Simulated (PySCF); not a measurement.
# C2H6AlOS: results and run times by method

C2H6AlOS (SMILES CO[C]([AlH3-])=S) has 11 atoms, and is taken here with a charge of −1 and with spin multiplicity 1. A run at the B3LYP/def2-TZVP level (203 basis functions) needed 7.7 min in PySCF, on 1 thread of an Intel Xeon at 2.7 GHz. Every run below took under ten minutes.

Neighbour distances include: C–S 1.65 Å, Al–C 2.05 Å, C–O 1.35 to 1.41 Å, Al–H 1.58 to 1.62 Å. Single points, computed with PySCF 2.14.0. Each run used 1 thread of an Intel Xeon at 2.7 GHz.

| Method | Basis | Energy (hartree) | Correlation energy (hartree) | HOMO–LUMO gap (eV) | Wall time | Notes |
| --- | --- | --- | --- | --- | --- | --- |
| BLYP | pcseg-1 (108 functions) | −795.57578 | – | 2.44 | 99 s | also forces |
| HF | def2-TZVP (203 functions) | −793.60987 | – | 10.90 | 5.6 min | also forces |
| B3LYP | def2-TZVP (203 functions) | −795.81076 | – | 4.05 | 7.7 min | also forces |
| PBE0 | def2-SVP (108 functions) | −794.92388 | – | 4.50 | 86 s | also forces |
| CCSD(T) | STO-3G (39 functions) | −784.44357 | −0.27766 | – | 2.7 s | 13 frozen orbitals |

With matching settings and hardware, B3LYP/def2-TZVP took about 1.4 times as long as HF/def2-TZVP. No ratio to HF/def2-TZVP is drawn for PBE0/def2-SVP or CCSD(T)/STO-3G, since the runs differ in settings. The highest filled level lies above zero in at least one run, where the extra charge is then held only by the finite basis.

The B3LYP/def2-TZVP run was launched with `OMP_NUM_THREADS=1 python job.py`.

Times are wall-clock times, each measured once on a host shared with other jobs, which makes it rough. The results hold for the settings shown, and need not be converged.
